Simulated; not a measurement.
# C3H5F: results and run times by method

C3H5F (SMILES FC1CC1) has 9 atoms, and is taken here as neutral and with spin multiplicity 3, which need not be its ground state. A run at the CCSD(T)/cc-pVDZ level (81 basis functions) needed 2.0 min, on 1 thread of an Arm Neoverse V2. Every run below took under five minutes.

Neighbour distances: C–F 1.37 Å, C–C 1.48 to 1.51 Å, C–H 1.08 Å. Single points, run with an electronic-structure code. Settings: cc-pVDZ (81 functions); unrestricted. Each one ran with 1 thread of an Arm Neoverse V2.

| Method | Energy (hartree) | Correlation energy (hartree) | Wall time | Notes |
| --- | --- | --- | --- | --- |
| BLYP | −216.77261 | – | 17 s |  |
| PBE | −216.59855 | – | 15 s |  |
| r²SCAN | −216.73188 | – | 45 s |  |
| HF | −215.59254 | – | 16 s |  |
| B3LYP | −216.83991 | – | 19 s |  |
| PBE0 | −216.60322 | – | 22 s |  |
| ωB97M-V | −216.73601 | – | 3.1 min |  |
| B2PLYP | −216.61765 | – | 27 s | 4 frozen orbitals |
| MP2 | −216.19232 | −0.59978 | 16 s | 4 frozen orbitals |
| RPA@PBE | −216.53053 | −0.98286 | 26 s | 4 frozen orbitals |
| CCSD(T) | −216.25424 | −0.66170 | 2.0 min | 4 frozen orbitals |

No ratio to PBE is drawn for the higher levels, because of different settings or searches for a lower state. MP2 gives 91 % of the correlation energy of CCSD(T). The T1 diagnostic reaches 0.062, so coupled cluster is less dependable here than usual.

The CCSD(T) run was launched with `dft run run.yaml --threads 1 --pin off --max-ram 2610MiB --events-out events.jsonl --progress --plain --runs-dir runs`.

Each time is the wall time of a single run on a host shared with other jobs, which makes it rough. The times of the program are those of a development build of December 2026. Unless noted, its times include a search for a lower state from other starts. The results hold for the settings shown, and need not be converged.
